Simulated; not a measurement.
# Timings for SnH3Se: PBE, CCSD(T) and more

SnH3Se has 5 atoms, and is taken here with a charge of −1 and with spin multiplicity 1. A run at the CCSD(T)/def2-TZVPPD level (164 basis functions) finished in 62 s, on 2 threads of an Arm Neoverse V2. Every run below took under five minutes.

Neighbour distances: Sn–Se 2.71 Å, Sn–H 1.79 Å, Se–H 1.47 Å. Single points, computed with an electronic-structure code. Settings: def2-TZVPPD (164 functions); core potential. Each run used 2 threads of an Arm Neoverse V2.

| Method | Energy (hartree) | Correlation energy (hartree) | HOMO–LUMO gap (eV) | Wall time | Notes |
| --- | --- | --- | --- | --- | --- |
| PBE-D4 | −2617.36380 | – | – | 1.9 s |  |
| r²SCAN-D4 | −2617.79755 | – | – | 4.0 s |  |
| B3LYP-D4 | −2617.85471 | – | – | 2.7 s |  |
| PBE0-D4 | −2617.45036 | – | 4.26 | 2.6 s |  |
| ωB97M-V | −2617.53279 | – | – | 9.5 s |  |
| CCSD(T) | −2615.64856 | −0.65702 | – | 62 s | 13 frozen orbitals |

With matching settings and hardware, r²SCAN-D4 took about 2.1 times as long as PBE-D4, ωB97M-V about 5.1 times and CCSD(T) about 34 times.

The CCSD(T) run was launched with `dft run in.yaml --threads 2 --pin off --events-out ev --progress --plain --max-ram 4352MiB`.

Times are wall-clock times, each measured once on a shared host, where other jobs can slow it. The program was a development build of December 2026, and later builds may differ in speed. Unless noted, its times include a search for a lower state from other starts. The results hold for the settings shown, and need not be converged.
